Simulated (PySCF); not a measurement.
# C2H6Pr at 2 levels of theory: results, times and hardware

C2H6Pr has 9 atoms, and is taken here with a charge of +1 and with spin multiplicity 1. A run at the TPSSh level (91 basis functions) needed 7.9 s in PySCF, on 2 threads of an Arm Neoverse V2, building on an earlier run.

Neighbour distances: Pr–C 2.34 Å, C–H 1.11 Å. Single points with forces, computed with PySCF 2.14.0. Settings: Pr lcecp-1-SVP with ECP48, C def2-SVP, H def2-SVP (91 functions); density fitting; 2 f electrons in the core, outside the multiplicity; started from an earlier run. Hardware for each run: 2 threads of an Arm Neoverse V2.
- revPBE: 5.5 s; energy −112.39229 hartree, HOMO–LUMO gap 2.69 eV
- TPSSh: 7.9 s; energy −112.38527 hartree, HOMO–LUMO gap 3.61 eV

No cost ratio is given, because of a start from an earlier run.

The TPSSh run was launched with `OMP_NUM_THREADS=2 python run.py`.

Times are wall-clock times, each measured once on a shared host, where other jobs can slow it. The results hold for the settings shown, and need not be converged.
